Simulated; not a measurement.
# The cost of calculations on CH2SSiSn

CH2SSiSn has 6 atoms, and is taken here as neutral and with spin multiplicity 1. A run at the r²SCAN-D4/def2-SVP level (86 basis functions) took 5.4 s, on 1 thread of an Intel Xeon at 2.5 GHz (Skylake/Cascade Lake).

Neighbour distances include: Sn–S 2.50 Å, Sn–C 2.18 Å, Si–C 1.77 Å, S–H 1.32 Å. Single points, computed with an electronic-structure code. Each one ran with 1 thread of an Intel Xeon at 2.5 GHz (Skylake/Cascade Lake).
- r²SCAN-D4 (def2-SVP, 86 functions; no search from other starts; core potential): 5.4 s; energy −941.01106 hartree
- HF (STO-3G, 52 functions): 2.9 s; energy −6680.52288 hartree

No cost ratio is given, since the runs differ in settings.

The r²SCAN-D4/def2-SVP run was launched with `dft run input.yaml --threads 1 --pin off --max-ram 2610MiB --events-out events.jsonl --progress --plain --runs-dir runs`.

Times are wall-clock times, each measured once on a shared host, where other jobs can slow it. The times of the program are those of a development build of December 2026. Unless noted, its times include a search for a lower state from other starts. The results hold for the settings shown, and need not be converged.
